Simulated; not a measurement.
# How long does r²SCAN take for EuPt2?

The system is a crystal of composition EuPt2. A relaxation of cell and atoms at the r²SCAN level (6 atoms, 8×8×8 k mesh) took 7.2 min, on 1 thread of an Arm Neoverse V1. Every run below took under ten minutes.

Starting cell: 6 atoms, space group Fd-3m, edges of 5.482 Å, angles of 60°, 19.42 Å³ per atom. Relaxations of cell and atoms, computed with an electronic-structure code. Further output: populations. Settings: an 8×8×8 k mesh; spin-polarised. Each run used 1 thread of an Arm Neoverse V1.

| Method | Basis | Relaxed volume (Å³/atom) | Gap (eV) | Net moment (μB) | Wall time |
| --- | --- | --- | --- | --- | --- |
| PBE | PAW, 420 eV | 19.73 | none | 13.75 | 3.2 min |
| r²SCAN | PAW, 500 eV | 19.35 | none | 14.01 | 7.2 min |

No ratio is drawn from the two times, since the runs differ in settings.

The r²SCAN run was launched with `dft run input.yaml --threads 1 --pin off --max-ram 2560MiB --backend cpu --events-out ev --progress --plain --runs-dir out`.

Times are wall-clock times, each measured once on a host shared with other jobs, which makes it rough. The times of the program are those of a development build of December 2026. With spin, its times can include a search for a lower state. Some runs may not have reached the lowest state. The results hold for the settings shown, and need not be converged.
